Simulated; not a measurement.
# What PBE and r²SCAN cost for Cd3ZnS4

The system is a crystal of composition Cd3ZnS4. A run at the r²SCAN level (8 atoms, 8×4×4 k mesh) needed 31 s, on 4 threads of an Arm Neoverse V1, building on an earlier run. Every run below took under five minutes.

Cell: 8 atoms, space group Amm2, edges of 4.096, 7.121 and 7.121 Å, angles of 70.5°, 90° and 90°, 24.47 Å³ per atom. Single points, computed with an electronic-structure code. Settings: no spin polarisation. Each one ran with 4 threads of an Arm Neoverse V1.
- PBE (plane waves to 420 eV with PAW; 4×4×4 mesh; also forces and stress): 5.2 s; gap 1.13 eV, pressure 0.0 GPa, largest force 0.010 eV/Å
- PBEsol (plane waves to 420 eV with PAW; 8×4×4 mesh; also forces, stress, bands on a path, DOS, Bader charges and populations): 98 s; gap 1.00 eV, pressure −3.0 GPa, largest force 0.026 eV/Å
- r²SCAN (plane waves to 500 eV with PAW; 8×4×4 mesh; started from an earlier run; also analysis of states): 31 s; gap 1.59 eV

No ratio to PBE is drawn for r²SCAN, since the runs differ in settings.

The r²SCAN run was launched with `dft run input.yaml --threads 4 --pin off --max-ram 8192MiB --backend cpu --events-out ev --progress --plain --runs-dir out`.

Each time is the wall time of a single run on a shared host, where other jobs can slow it. The times of the program are those of a development build of December 2026. Gaps are read on the k mesh, which can miss the band edges. Results belong to these settings; their convergence is not shown here.
